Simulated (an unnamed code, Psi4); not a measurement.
HfHSeF3 at 13 levels of theory: results, times and hardware

HfHSeF3 (SMILES [F][Hf]([F])([F])[SeH]) has 6 atoms, and is taken here as neutral and with spin multiplicity 1. A run at the CCSD(T)/def2-TZVPP level (211 basis functions) needed 3.0 min in the unnamed code, on 4 threads of an Arm Neoverse V2.

Neighbour distances: Hf–Se 2.58 Å, Hf–F 1.89 Å, Se–H 1.47 Å. Single points, computed with the unnamed code. Settings: core potential. Each one ran with 4 threads of an Arm Neoverse V2.

Method     Basis                       Energy (hartree)  Correlation energy (hartree)  HOMO–LUMO gap (eV)  Dipole (D)  Wall time  Notes
LDA        def2-TZVPP (211 functions)  −2744.72715       –                             4.12                –           0.95 s
revPBE-D4  def2-TZVPP (211 functions)  −2749.91805       –                             4.25                –           1.6 s
B97M-V     def2-TZVPP (211 functions)  −2749.62202       –                             4.73                –           7.5 s
r²SCAN-D4  def2-TZVPP (211 functions)  −2750.05764       –                             4.71                0.43        4.3 s      also forces
BHLYP-D4   def2-TZVPP (211 functions)  −2749.94118       –                             8.17                –           2.6 s
HSE06-D4   def2-TZVPP (211 functions)  −2749.56981       –                             5.45                –           2.6 s
PBE0-D4    def2-TZVPP (211 functions)  −2749.58004       –                             6.23                –           2.4 s
PBE-QIDH   def2-TZVPP (211 functions)  −2749.14606       –                             –                   –           4.7 s      12 frozen orbitals
MP2        def2-QZVPP (371 functions)  −2748.51224       −1.76791                      –                   –           11 s       12 frozen orbitals
RPA@PBE    def2-TZVPP (211 functions)  −2748.57677       −1.98800                      –                   –           4.3 s      12 frozen orbitals
CCSD(T)    def2-TZVPP (211 functions)  −2748.06812       −1.38608                      –                   –           3.0 min    12 frozen orbitals

On like hardware and at like settings, PBE-QIDH/def2-TZVPP took about 2.9 times as long as revPBE-D4/def2-TZVPP, RPA@PBE/def2-TZVPP about 2.7 times and CCSD(T)/def2-TZVPP about 110 times. No ratio to revPBE-D4/def2-TZVPP is drawn for r²SCAN-D4/def2-TZVPP or MP2/def2-QZVPP, since the runs differ in settings.

Neighbour distances: Hf–Se 2.58 Å, Hf–F 1.89 Å, Se–H 1.47 Å. Single points, run with Psi4 1.11. Settings: density fitting; core potential. Each run used 2 threads of an AMD EPYC 7R43 (Zen 3).

Method     Basis                       Energy (hartree)  Correlation energy (hartree)  HOMO–LUMO gap (eV)  Dipole (D)  Notes
PBE-D4     def2-TZVPP (211 functions)  −2749.54552       –                             4.24                0.58
r²SCAN-D4  def2-TZVPP (211 functions)  −2750.05726       –                             4.74                0.59
ωB97M-V    def2-TZVPP (211 functions)  −2749.87654       –                             10.21               0.54
MP2        def2-QZVPP (371 functions)  −2748.51155       −1.76769                      –                   –           12 frozen orbitals; density fitting for correlation

No ratio to PBE-D4/def2-TZVPP is drawn for r²SCAN-D4/def2-TZVPP, ωB97M-V/def2-TZVPP or MP2/def2-QZVPP, since the runs differ in settings.

The CCSD(T)/def2-TZVPP run was launched with:
    dft run in.yaml --threads 4 --pin off --events-out ev --progress --plain --max-ram 10444MiB

Each time is the wall time of a single run on a shared host, where other jobs can slow it. The unnamed code was a development build of December 2026, and later builds may differ in speed. Unless noted, its times include a search for a lower state from other starts. Results belong to these settings; their convergence is not shown here.
